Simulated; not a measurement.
# LaZrO3 at 2 levels of theory: results, times and hardware

The system is a crystal of composition LaZrO3. A run at the r²SCAN level (10 atoms, 12×12×4 k mesh) needed 99 s, on 1 thread of an Intel Xeon Platinum 8259CL (Cascade Lake). Every run below took under five minutes.

Cell: 10 atoms, space group P6_3/mmc, edges of 3.817, 3.817 and 12.450 Å, angles of 90°, 90° and 120°, 15.71 Å³ per atom. Single points with forces and stress, computed with an electronic-structure code. Settings: no spin polarisation. Each one ran with 1 thread of an Intel Xeon Platinum 8259CL (Cascade Lake).

| Method | Basis | k mesh | Gap (eV) | Pressure (GPa) | Largest force (eV/Å) | Wall time |
| --- | --- | --- | --- | --- | --- | --- |
| PBE | PAW, 420 eV | 6×6×2 | none | −0.2 | 0.064 | 13 s |
| r²SCAN | PAW, 500 eV | 12×12×4 | none | −1.7 | 0.080 | 99 s |

No ratio is drawn from the two times, since the runs differ in settings.

The r²SCAN run was launched with `dft run input.yaml --threads 1 --pin off --max-ram 2560MiB --backend cpu --events-out ev --progress --plain --runs-dir out`.

Each time is the wall time of a single run on a shared host, where other jobs can slow it. The program was a development build of December 2026, and later builds may differ in speed. The results hold for the settings shown, and need not be converged.
